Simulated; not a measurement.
# Timings for Hf8O16Cl: PBE, HSE06 and more

The system is a supercell of composition Hf8O16Cl with a charge of −1 per cell. A run at the HSE06 level (25 atoms, 1×1×1 shifted k mesh) took 23 s, on one NVIDIA H100 GPU and 2 threads of an AMD EPYC 7R13 (Zen 3), building on an earlier run.

Cell: 25 atoms, edges of 7.192, 7.352 and 7.330 Å, angles of 58.7°, 60.8° and 60.5°, 10.95 Å³ per atom. Single points with forces, run with an electronic-structure code. Settings: a 1×1×1 shifted k mesh; no spin polarisation. Each one ran with one NVIDIA H100 GPU and 2 threads of an AMD EPYC 7R13 (Zen 3).
- PBE (plane waves to 550 eV with PAW (an earlier set)): 8.6 s; gap 4.18 eV, largest force 0.014 eV/Å
- r²SCAN (plane waves to 500 eV with PAW (an earlier set)): 7.8 s; gap 4.65 eV, largest force 0.186 eV/Å
- HSE06 (plane waves to 420 eV with PAW (an earlier set); started from an earlier run; also populations and analysis of states): 23 s; gap 5.78 eV, largest force 0.242 eV/Å

No ratio to PBE is drawn for r²SCAN or HSE06, since the runs differ in settings.

Times are wall-clock times, each measured once on a host shared with other jobs, which makes it rough. Other jobs may have used the GPU too. The times of the program are those of a development build of December 2026. Gaps lie between the cell's highest filled and lowest empty level on the k mesh. The 1×1×1 mesh is coarse, and a denser one would cost more. The results hold for the settings shown, and need not be converged.
